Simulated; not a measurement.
# The cost of calculations on HfN2

HfN2 has 3 atoms, and is taken here as neutral and with spin multiplicity 5, which need not be its ground state. A run at the RPA@PBE/def2-TZVPP level (118 basis functions) took 6.0 s, on one NVIDIA H100 GPU and 2 threads of an AMD EPYC 7R13 (Zen 3). Every run below took under a minute.

Neighbour distances: Hf–N 2.01 Å, N–N 1.14 Å. Single points, run with an electronic-structure code. Settings: def2-TZVPP (118 functions); unrestricted; core potential.

| Method | Energy (hartree) | Correlation energy (hartree) | Wall time | Hardware | Notes |
| --- | --- | --- | --- | --- | --- |
| LDA | −156.44748 | – | 3.2 s | 1 × NVIDIA H100 + 2 threads, AMD EPYC 7R13 (Zen 3) |  |
| PBE | −157.34836 | – | 4.2 s | 1 × NVIDIA H100 + 2 threads, AMD EPYC 7R13 (Zen 3) |  |
| r²SCAN | −157.41489 | – | 7.5 s | 1 × NVIDIA H100 + 2 threads, AMD EPYC 7R13 (Zen 3) |  |
| HF | −156.33543 | – | 15 s | 1 thread, AMD EPYC 7R13 (Zen 3) |  |
| B3LYP | −157.45148 | – | 2.3 s | 1 × NVIDIA H100 + 2 threads, AMD EPYC 7R13 (Zen 3) |  |
| PBE0 | −157.30237 | – | 2.2 s | 1 × NVIDIA H100 + 2 threads, AMD EPYC 7R13 (Zen 3) |  |
| ωB97M-V | −157.31376 | – | 5.0 s | 1 × NVIDIA H100 + 2 threads, AMD EPYC 7R13 (Zen 3) |  |
| B2PLYP | −157.18089 | – | 3.5 s | 1 × NVIDIA H100 + 2 threads, AMD EPYC 7R13 (Zen 3) | 6 frozen orbitals |
| RPA@PBE | −157.00245 | −0.71492 | 6.0 s | 1 × NVIDIA H100 + 2 threads, AMD EPYC 7R13 (Zen 3) | 6 frozen orbitals |

No ratio to PBE is drawn for the higher levels, because of searches for a lower state. ⟨S²⟩ of the unrestricted determinant reaches 6.17, against 6.00 for a pure spin state. A busy host probably lengthened several of these runs.

The RPA@PBE run was launched with `dft run in.yaml --threads 2 --pin off --events-out ev --progress --plain --max-ram 16896MiB --backend cuda --devices 0, --max-vram 18GiB`.

Each time is the wall time of a single run on a host shared with other jobs, which makes it rough. Other jobs may have used the GPU too. The program was a development build of December 2026, and later builds may differ in speed. Unless noted, its times include a search for a lower state from other starts. Results belong to these settings; their convergence is not shown here.
